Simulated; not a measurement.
# How long does r²SCAN take for Sn2GeH6?

Sn2GeH6 has 9 atoms, and is taken here as neutral and with spin multiplicity 1. A run at the r²SCAN-D4/def2-SVP level (114 basis functions) needed 1.2 s, on 2 threads of an Intel Xeon 6975P-C (Granite Rapids).

Neighbour distances: Sn–Sn 3.31 Å, Sn–Ge 2.70 Å, Sn–H 2.06 Å, Ge–H 1.59 to 1.67 Å. No bond of normal length joins Sn2GeH3, H, H and H, which come within 1.99 Å. Single points, run with an electronic-structure code. Hardware for each run: 2 threads of an Intel Xeon 6975P-C (Granite Rapids).
- r²SCAN-D4 (def2-SVP, 114 functions; no search from other starts; core potential): 1.2 s; energy −2508.91198 hartree, HOMO–LUMO gap 1.09 eV
- HF (STO-3G, 78 functions): 1.4 s; energy −13981.36050 hartree

No ratio is drawn from the two times, since the runs differ in settings.

The r²SCAN-D4/def2-SVP run was launched with `dft run input.yaml --threads 2 --pin off --max-ram 4350MiB --events-out events.jsonl --progress --plain --runs-dir runs`.

Each time is the wall time of a single run on a host shared with other jobs, which makes it rough. The program was a development build of December 2026, and later builds may differ in speed. Unless noted, its times include a search for a lower state from other starts. The results hold for the settings shown, and need not be converged.
